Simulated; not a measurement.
# La2Sb at 2 levels of theory: results, times and hardware

The system is a crystal of composition La2Sb. A run at the r²SCAN level (6 atoms, 6×6×8 k mesh) took 2.3 min, on 1 thread of an Arm Neoverse V2. Every run below took under ten minutes.

Starting cell: 6 atoms, space group P-42_1m, edges of 7.059, 7.059 and 4.247 Å, angles of 90°, 35.27 Å³ per atom. Relaxation of cell and atoms, computed with an electronic-structure code. Settings: plane waves to 420 eV with PAW; a 6×6×8 k mesh; no spin polarisation. PBE took 5.7 min on 1 thread of an Arm Neoverse V2. Result: relaxed volume 35.67 Å³/atom, no gap.

Another cell: 6 atoms, edges of 7.159, 7.159 and 4.176 Å, angles of 90°, 35.67 Å³ per atom. Single point with forces and stress, run with an electronic-structure code. Settings: plane waves to 500 eV with PAW; a 6×6×8 k mesh; no spin polarisation. r²SCAN took 2.3 min on 1 thread of an Arm Neoverse V2. Result: no gap, pressure 0.3 GPa, largest force 0.006 eV/Å.

The r²SCAN run was launched with `dft run input.yaml --threads 1 --pin off --max-ram 2560MiB --backend cpu --events-out ev --progress --plain --runs-dir out`.

Each time is the wall time of a single run on a shared host, where other jobs can slow it. The program was a development build of December 2026, and later builds may differ in speed. Results belong to these settings; their convergence is not shown here.
